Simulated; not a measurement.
# What PBE and B3LYP cost for BNH4F

BNH4F has 7 atoms, and is taken here as neutral and with spin multiplicity 2. A geometry optimisation at the B3LYP/cc-pVDZ level (62 basis functions) needed 21 s, on 1 thread of an Arm Neoverse V2.

Neighbour distances at the start: B–F 1.34 Å, B–N 1.39 Å, N–H 1.01 Å, B–H 1.20 Å. No bond of normal length joins BNH3F and H, which come within 2.13 Å. Geometry optimisation, run with an electronic-structure code. Settings: cc-pVDZ (62 functions); unrestricted. B3LYP took 21 s on 1 thread of an Arm Neoverse V2. Result: energy −181.86106 hartree, dipole 2.61 D.

Neighbour distances at the start: B–F 1.34 Å, B–N 1.40 Å, N–H 1.02 Å, B–H 1.22 Å. No bond of normal length joins BNH3F and H, which come within 2.13 Å. Geometry optimisation, run with an electronic-structure code. Settings: def2-SVP (62 functions); unrestricted. PBE-D4 took 20 s on 1 thread of an Arm Neoverse V1. Result: energy −181.50428 hartree, dipole 2.57 D.

The B3LYP/cc-pVDZ run was launched with `dft run input.yaml --threads 1 --pin off --max-ram 2048MiB --backend cpu --events-out ev --progress --plain --runs-dir out`.

Each time is the wall time of a single run on a shared host, where other jobs can slow it. The program was a development build of December 2026, and later builds may differ in speed. Unless noted, its times include a search for a lower state from other starts. Results belong to these settings; their convergence is not shown here.
